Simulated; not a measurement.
# Timings for VCu2B2Br: PBE and r²SCAN

The system is a crystal of composition VCu2B2Br. A run at the r²SCAN level (6 atoms, 12×12×4 k mesh) needed 33 s, on 1 thread of an Intel Xeon Platinum 8259CL (Cascade Lake). Every run below took under five minutes.

Cell: 6 atoms, space group P-3m1, edges of 3.279, 3.279 and 8.283 Å, angles of 90°, 90° and 120°, 12.86 Å³ per atom. Single points with forces and stress, run with an electronic-structure code. Settings: a 12×12×4 k mesh; no spin polarisation. Each run used 1 thread of an Intel Xeon Platinum 8259CL (Cascade Lake).
- PBE (plane waves to 420 eV with PAW; also bands on a path, DOS, Bader charges, populations and fields on a grid): 2.3 min; no gap, pressure 0.0 GPa, largest force 0.005 eV/Å
- r²SCAN (plane waves to 500 eV with PAW): 33 s; no gap, pressure −1.8 GPa, largest force 0.068 eV/Å

No ratio is drawn from the two times, since the runs differ in settings.

The r²SCAN run was launched with `dft run input.yaml --threads 1 --pin off --max-ram 2560MiB --backend cpu --events-out ev --progress --plain --runs-dir out`.

Times are wall-clock times, each measured once on a host shared with other jobs, which makes it rough. The times of the program are those of a development build of December 2026. Results belong to these settings; their convergence is not shown here.
